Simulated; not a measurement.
# What PBE and r²SCAN cost for LaIr3N4

The system is a crystal of composition LaIr3N4. A run at the r²SCAN level (16 atoms, 6×6×6 k mesh) needed 63 s, on 1 thread of an Arm Neoverse V2.

Cell: 16 atoms, space group Pm-3n, edges of 5.809 Å, angles of 90°, 12.25 Å³ per atom. Single points with forces and stress, computed with an electronic-structure code. Settings: no spin polarisation. Hardware for each run: 1 thread of an Arm Neoverse V2.

| Method | Basis | k mesh | Gap (eV) | Pressure (GPa) | Wall time |
| --- | --- | --- | --- | --- | --- |
| PBE | PAW, 420 eV | 4×4×4 | none | 0.4 | 15 s |
| r²SCAN | PAW, 500 eV | 6×6×6 | none | −3.3 | 63 s |

No cost ratio is given, since the runs differ in settings.

The r²SCAN run was launched with `dft run input.yaml --threads 1 --pin off --max-ram 2560MiB --backend cpu --events-out ev --progress --plain --runs-dir out`.

Times are wall-clock times, each measured once on a host shared with other jobs, which makes it rough. The program was a development build of December 2026, and later builds may differ in speed. The results hold for the settings shown, and need not be converged.
